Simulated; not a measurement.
# CH6GaSi: results and run times by method

CH6GaSi has 9 atoms, and is taken here as neutral and with spin multiplicity 2. A run at the r²SCAN-D4/def2-SVP level (94 basis functions) needed 1.9 s, on 2 threads of an Intel Xeon 6975P-C (Granite Rapids).

Neighbour distances include: Ga–Si 2.48 Å, Ga–C 2.01 Å, Ga–H 1.56 to 1.59 Å, Si–H 1.50 Å. Single points, computed with an electronic-structure code. Settings: unrestricted. Each one ran with 2 threads of an Intel Xeon 6975P-C (Granite Rapids).

| Method | Basis | Energy (hartree) | Wall time | Notes |
| --- | --- | --- | --- | --- |
| r²SCAN-D4 | def2-SVP (94 functions) | −2255.51781 | 1.9 s | no search from other starts |
| HF | STO-3G (38 functions) | −2227.42821 | 1.3 s |  |

No ratio is drawn from the two times, since the runs differ in settings. ⟨S²⟩ of the unrestricted determinant reaches 1.20, against 0.75 for a pure spin state.

The r²SCAN-D4/def2-SVP run was launched with `dft run input.yaml --threads 2 --pin off --max-ram 4350MiB --events-out events.jsonl --progress --plain --runs-dir runs`.

Times are wall-clock times, each measured once on a shared host, where other jobs can slow it. The times of the program are those of a development build of December 2026. Unless noted, its times include a search for a lower state from other starts. Results belong to these settings; their convergence is not shown here.
